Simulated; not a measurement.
# C2H8InP: results and run times by method

C2H8InP has 12 atoms, and is taken here as neutral and with spin multiplicity 3, which need not be its ground state. A run at the PBE0-D4/def2-TZVP level (197 basis functions) finished in 14 s, on 4 threads of an Intel Xeon at 2.5 GHz. Every run below took under a minute.

Neighbour distances: In–P 2.53 Å, In–C 2.17 Å, P–H 1.43 Å, C–H 1.10 Å. Single points, run with an electronic-structure code. Settings: def2-TZVP (197 functions); unrestricted; no search from other starts; core potential. Hardware for each run: 4 threads of an Intel Xeon at 2.5 GHz.

| Method | Energy (hartree) | Wall time | Notes |
| --- | --- | --- | --- |
| PBE-D4 | −612.14432 | 7.0 s | started from an earlier run |
| r²SCAN-D4 | −612.40910 | 13 s | started from an earlier run |
| PBE0-D4 | −612.18484 | 14 s |  |

No ratio to PBE-D4 is drawn for r²SCAN-D4 or PBE0-D4, because of different settings or a start from an earlier run.

The PBE0-D4 run was launched with `dft run in.yaml --threads 4 --pin off --events-out ev --progress --plain --max-ram 3916MiB`.

Each time is the wall time of a single run on a shared host, where other jobs can slow it. The times of the program are those of a development build of December 2026. Results belong to these settings; their convergence is not shown here.
